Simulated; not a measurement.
# C2H6AlFSi at 8 levels of theory: results, times and hardware

C2H6AlFSi (SMILES F[CH]1[CH2][Al]1[SiH3]) has 11 atoms, and is taken here as neutral and with spin multiplicity 1. A run at the CCSD(T)/def2-TZVPP level (261 basis functions) finished in 2.8 min, on 4 threads of an Arm Neoverse V1. Every run below took under five minutes.

Neighbour distances include: Al–Si 2.44 Å, Al–C 1.93 Å, C–F 1.38 Å, C–C 1.53 Å. Single points, computed with an electronic-structure code. Hardware for each run: 4 threads of an Arm Neoverse V1.

| Method | Basis | Energy (hartree) | Correlation energy (hartree) | HOMO–LUMO gap (eV) | Dipole (D) | Wall time | Notes |
| --- | --- | --- | --- | --- | --- | --- | --- |
| PBE-D4 | def2-TZVPP (261 functions) | −711.11681 | – | 2.26 | 2.39 | 2.8 s | also forces |
| r²SCAN-D4 | def2-TZVPP (261 functions) | −711.45548 | – | 2.65 | 2.54 | 6.0 s | also forces |
| PBE0-D4 | def2-TZVPP (261 functions) | −711.17536 | – | 4.12 | – | 3.7 s |  |
| ωB97M-V | def2-TZVPP (261 functions) | −711.48588 | – | 7.91 | 2.90 | 15 s | also forces |
| ωB97X-V | def2-TZVPP (261 functions) | −711.45391 | – | 8.29 | – | 9.5 s |  |
| B2PLYP | def2-TZVPP (261 functions) | −711.22779 | – | – | – | 7.0 s | 13 frozen orbitals |
| MP2 | def2-QZVPP (491 functions) | −710.38686 | −0.84386 | – | – | 24 s | 13 frozen orbitals |
| CCSD(T) | def2-TZVPP (261 functions) | −710.38360 | −0.86440 | – | – | 2.8 min | 13 frozen orbitals |

With matching settings and hardware, r²SCAN-D4/def2-TZVPP took about 2.2 times as long as PBE-D4/def2-TZVPP, and ωB97M-V/def2-TZVPP about 5.3 times. No ratio to PBE-D4/def2-TZVPP is drawn for the other higher levels, since the runs differ in settings.

The CCSD(T)/def2-TZVPP run was launched with `dft run in.yaml --threads 4 --pin off --events-out ev --progress --plain --max-ram 10444MiB`.

Times are wall-clock times, each measured once on a shared host, where other jobs can slow it. The program was a development build of December 2026, and later builds may differ in speed. Unless noted, its times include a search for a lower state from other starts. The results hold for the settings shown, and need not be converged.
